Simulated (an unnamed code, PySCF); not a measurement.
# C7H6FN at 5 levels of theory: results, times and hardware

C7H6FN (SMILES N=Cc1ccccc1F) has 15 atoms, and is taken here as neutral and with spin multiplicity 1. A run at the CCSD(T)/def2-SVP level (156 basis functions) took 71 s in the unnamed code, on 4 threads of an Arm Neoverse V1.

Neighbour distances include: C–F 1.34 Å, C–N 1.28 Å, C–C 1.39 to 1.48 Å, N–H 1.02 Å. Single points, computed with the unnamed code. Each run used 4 threads of an Arm Neoverse V1.

| Method | Basis | Energy (hartree) | Correlation energy (hartree) | HOMO–LUMO gap (eV) | Dipole (D) | Wall time | Notes |
| --- | --- | --- | --- | --- | --- | --- | --- |
| PBE0 | def2-SVPD (231 functions) | −424.16686 | – | 5.64 | 1.15 | 9.6 s | also forces |
| MP2 | def2-TZVPP (363 functions) | −424.13935 | −1.53889 | – | – | 18 s | 9 frozen orbitals |
| CCSD(T) | def2-SVP (156 functions) | −423.46440 | −1.34489 | – | – | 71 s | 9 frozen orbitals |

No ratio to PBE0/def2-SVPD is drawn for MP2/def2-TZVPP or CCSD(T)/def2-SVP, since the runs differ in settings.

Another geometry was used too. Neighbour distances include: C–F 1.35 Å, C–N 1.26 Å, C–C 1.38 to 1.47 Å, N–H 1.02 Å. NMR calculations, computed with PySCF 2.14.0 (with in-house routines). Settings: density fitting. Each one ran with 1 thread of an Arm Neoverse V1.

| Method | Basis | Mean C shielding (ppm) | Mean H shielding (ppm) | HOMO–LUMO gap (eV) | Notes |
| --- | --- | --- | --- | --- | --- |
| OPBE | 6-31++G** (198 functions) | 72.1 | 23.24 | 3.55 | also field gradients, a triplet excitation and fields on a grid |
| PBE0 | pcSseg-1 (183 functions) | 46.9 | 23.15 | 5.84 |  |

Another geometry was used too. Neighbour distances include: C–F 1.35 Å, C–N 1.26 Å, C–C 1.38 to 1.46 Å, N–H 1.02 Å. Single point, run with the unnamed code. Settings: def2-SVP (156 functions); no search from other starts. r²SCAN-D4 took 3.0 s on 4 threads of an Arm Neoverse V1. Result: energy −424.38837 hartree.

The CCSD(T)/def2-SVP run was launched with `dft run input.yaml --threads 4 --pin off --max-ram 7830MiB --events-out events.jsonl --progress --plain --runs-dir runs`.

Each time is the wall time of a single run on a shared host, where other jobs can slow it. The unnamed code was a development build of December 2026, and later builds may differ in speed. Unless noted, its times include a search for a lower state from other starts. Results belong to these settings; their convergence is not shown here.
